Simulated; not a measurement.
C4H3ClO2Se at 3 levels of theory: results, times and hardware

C4H3ClO2Se (SMILES Cc1[se]c(=O)oc1Cl) has 11 atoms, and is taken here as neutral and with spin multiplicity 1. A run at the CCSD(T)/def2-SVP level (149 basis functions) needed 55 s, on 4 threads of an Arm Neoverse V1. Every run below took under a minute.

Neighbour distances include: C–Se 1.91 to 1.95 Å, C–Cl 1.72 Å, C–O 1.19 to 1.37 Å, C–C 1.34 to 1.50 Å. Single points, computed with an electronic-structure code. Each one ran with 4 threads of an Arm Neoverse V1.

Method   Basis                       Energy (hartree)  Correlation energy (hartree)  Wall time  Notes
MP2      def2-TZVPP (318 functions)  −3163.94684       −1.55547                      12 s       20 frozen orbitals
CCSD(T)  def2-SVP (149 functions)    −3162.91039       −1.33401                      55 s       20 frozen orbitals

No ratio is drawn from the two times, since the runs differ in settings.

Another geometry was used too. Neighbour distances include: C–Se 1.91 to 1.94 Å, C–Cl 1.71 Å, C–O 1.19 to 1.37 Å, C–C 1.34 to 1.49 Å. Single point, run with an electronic-structure code. Settings: def2-SVP (149 functions); no search from other starts. r²SCAN-D4 took 2.5 s on 4 threads of an Arm Neoverse V1. Result: energy −3165.56718 hartree.

The CCSD(T)/def2-SVP run was launched with:
    dft run input.yaml --threads 4 --pin off --max-ram 7830MiB --events-out events.jsonl --progress --plain --runs-dir runs

Each time is the wall time of a single run on a shared host, where other jobs can slow it. The program was a development build of December 2026, and later builds may differ in speed. Unless noted, its times include a search for a lower state from other starts. The results hold for the settings shown, and need not be converged.
